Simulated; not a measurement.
CH4FO: results and run times by method

CH4FO has 7 atoms, and is taken here as neutral and with spin multiplicity 2. A run at the CCSD(T)/def2-TZVPP level (149 basis functions) took 40 s, on 2 threads of an Intel Xeon 6975P-C (Granite Rapids). Every run below took under a minute.

Neighbour distances: C–F 1.39 Å, O–H 0.98 Å, C–H 1.09 Å. No bond of normal length joins CH3F and HO, which come within 1.96 Å. Single points, computed with an electronic-structure code. Settings: unrestricted. Each run used 2 threads of an Intel Xeon 6975P-C (Granite Rapids).

Method     Basis                       Energy (hartree)  Correlation energy (hartree)  Wall time  Notes
LDA        def2-TZVPP (149 functions)  −213.98206        –                             3.9 s
PBE-D4     def2-TZVPP (149 functions)  −215.33964        –                             7.5 s
B97M-V     def2-TZVPP (149 functions)  −215.51280        –                             17 s
r²SCAN-D4  def2-TZVPP (149 functions)  −215.47025        –                             8.5 s
HF         STO-3G (19 functions)       −211.53548        –                             0.20 s
B3LYP-D4   def2-TZVPP (149 functions)  −215.58696        –                             6.5 s
PBE0-D4    def2-TZVPP (149 functions)  −215.34993        –                             6.5 s
ωB97M-V    def2-TZVPP (149 functions)  −215.49664        –                             14 s
PBE-QIDH   def2-TZVPP (149 functions)  −215.32090        –                             9.5 s      3 frozen orbitals
MP2        def2-QZVPP (291 functions)  −215.22799        −0.68789                      49 s       3 frozen orbitals
RPA@PBE    def2-TZVPP (149 functions)  −215.52929        −1.03109                      10 s       3 frozen orbitals
CCSD(T)    def2-TZVPP (149 functions)  −215.21220        −0.68209                      40 s       3 frozen orbitals

No ratio to PBE-D4/def2-TZVPP is drawn for the higher levels, because of different settings or searches for a lower state.

The CCSD(T)/def2-TZVPP run was launched with:
    dft run in.yaml --threads 2 --pin off --events-out ev --progress --plain --max-ram 4352MiB

Times are wall-clock times, each measured once on a shared host, where other jobs can slow it. The times of the program are those of a development build of December 2026. Unless noted, its times include a search for a lower state from other starts. The results hold for the settings shown, and need not be converged.
